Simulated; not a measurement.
# Zr7GeO16 at 3 levels of theory: results, times and hardware

The system is a periodic cell of composition Zr7GeO16. A relaxation of cell and atoms at the r²SCAN level (24 atoms, 2×4×4 k mesh) finished in 3.7 min, on 8 threads of an Intel Xeon Platinum 8259CL (Cascade Lake). Every run below took under five minutes.

Starting cell: 24 atoms, space group P1, edges of 10.249, 5.182 and 5.308 Å, angles of 90°, 99.6° and 90°, 11.58 Å³ per atom. Relaxations of cell and atoms, run with an electronic-structure code. Settings: a 2×4×4 k mesh; no spin polarisation.
- PBE (plane waves to 420 eV with PAW (an earlier set)): 79 s on 8 threads of an AMD EPYC 7R43 (Zen 3); relaxed volume 11.84 Å³/atom, gap 3.55 eV
- PBEsol (plane waves to 420 eV with PAW (an earlier set)): 93 s on 8 threads of an AMD EPYC 7R43 (Zen 3); relaxed volume 11.46 Å³/atom, gap 3.51 eV
- r²SCAN (plane waves to 500 eV with PAW (an earlier set)): 3.7 min on 8 threads of an Intel Xeon Platinum 8259CL (Cascade Lake); relaxed volume 11.60 Å³/atom, gap 4.23 eV

No ratio to PBE is drawn for r²SCAN, since the runs differ in hardware and settings.

The r²SCAN run was launched with `dft run input.yaml --threads 8 --pin off --max-ram 24576MiB --backend cpu --events-out ev --progress --plain --runs-dir out`.

Times are wall-clock times, each measured once on a shared host, where other jobs can slow it. The times of the program are those of a development build of December 2026. Gaps are read on the k mesh, which can miss the band edges. Results belong to these settings; their convergence is not shown here.
